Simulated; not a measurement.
# The cost of calculations on CH3GeMg

CH3GeMg (SMILES [CH]1[MgH2][Ge]1) has 6 atoms, and is taken here as neutral and with spin multiplicity 2. A run at the r²SCAN-D4/def2-SVP level (79 basis functions) finished in 5.7 s, on 1 thread of an Arm Neoverse V1. Every run below took under ten seconds.

Neighbour distances include: Mg–Ge 2.78 Å, Ge–C 1.77 Å, Mg–C 2.37 Å, Mg–H 1.66 Å. Single points, run with an electronic-structure code. Settings: unrestricted. Each run used 1 thread of an Arm Neoverse V1.

| Method | Basis | Energy (hartree) | Wall time | Notes |
| --- | --- | --- | --- | --- |
| r²SCAN-D4 | def2-SVP (79 functions) | −2316.40760 | 5.7 s | no search from other starts |
| HF | STO-3G (35 functions) | −2287.80891 | 1.2 s |  |

No cost ratio is given, since the runs differ in settings. ⟨S²⟩ of the unrestricted determinant reaches 1.31, against 0.75 for a pure spin state.

The r²SCAN-D4/def2-SVP run was launched with `dft run input.yaml --threads 1 --pin off --max-ram 2610MiB --events-out events.jsonl --progress --plain --runs-dir runs`.

Times are wall-clock times, each measured once on a shared host, where other jobs can slow it. The times of the program are those of a development build of December 2026. Unless noted, its times include a search for a lower state from other starts. The results hold for the settings shown, and need not be converged.
